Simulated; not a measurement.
# What PBE and CCSD(T) cost for SnH3O2

SnH3O2 has 6 atoms, and is taken here with a charge of −1 and with spin multiplicity 1. A run at the CCSD(T)/def2-TZVPPD level (187 basis functions) needed 1.9 min, on 2 threads of an Arm Neoverse V2. Every run below took under five minutes.

Neighbour distances: Sn–O 2.09 Å, O–O 1.45 Å, Sn–H 1.80 to 1.83 Å, O–H 0.97 Å. Single points, run with an electronic-structure code. Settings: def2-TZVPPD (187 functions); core potential. Each one ran with 2 threads of an Arm Neoverse V2.

| Method | Energy (hartree) | Correlation energy (hartree) | HOMO–LUMO gap (eV) | Wall time | Notes |
| --- | --- | --- | --- | --- | --- |
| PBE-D4 | −366.42496 | – | – | 2.2 s |  |
| r²SCAN-D4 | −366.58218 | – | – | 4.5 s |  |
| B3LYP-D4 | −366.66299 | – | – | 3.7 s |  |
| PBE0-D4 | −366.41815 | – | 4.82 | 3.2 s |  |
| ωB97M-V | −366.47532 | – | – | 11 s |  |
| CCSD(T) | −365.67797 | −0.87739 | – | 1.9 min | 6 frozen orbitals |

At the same numerical settings on the same kind of machine, r²SCAN-D4 took about 2.0 times as long as PBE-D4, ωB97M-V about 4.8 times and CCSD(T) about 51 times.

The CCSD(T) run was launched with `dft run in.yaml --threads 2 --pin off --events-out ev --progress --plain --max-ram 4352MiB`.

Each time is the wall time of a single run on a host shared with other jobs, which makes it rough. The times of the program are those of a development build of December 2026. Unless noted, its times include a search for a lower state from other starts. The results hold for the settings shown, and need not be converged.
